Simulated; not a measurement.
# AlBH4SeO: results and run times by method

AlBH4SeO has 8 atoms, and is taken here as neutral and with spin multiplicity 1. A run at the r²SCAN-D4/def2-SVP level (98 basis functions) took 2.0 s, on 2 threads of an Arm Neoverse V1. Every run below took under ten seconds.

Neighbour distances include: Al–Se 2.21 Å, B–Se 2.42 Å, Al–O 1.63 Å, Al–B 2.28 Å. Single points, computed with an electronic-structure code. Hardware for each run: 2 threads of an Arm Neoverse V1.

| Method | Basis | Energy (hartree) | Wall time | Notes |
| --- | --- | --- | --- | --- |
| r²SCAN-D4 | def2-SVP (98 functions) | −2746.00355 | 2.0 s | no search from other starts |
| HF | STO-3G (41 functions) | −2713.12367 | 0.22 s |  |

No cost ratio is given, since the runs differ in settings.

The r²SCAN-D4/def2-SVP run was launched with `dft run input.yaml --threads 2 --pin off --max-ram 4350MiB --events-out events.jsonl --progress --plain --runs-dir runs`.

Times are wall-clock times, each measured once on a host shared with other jobs, which makes it rough. The program was a development build of December 2026, and later builds may differ in speed. Unless noted, its times include a search for a lower state from other starts. The results hold for the settings shown, and need not be converged.
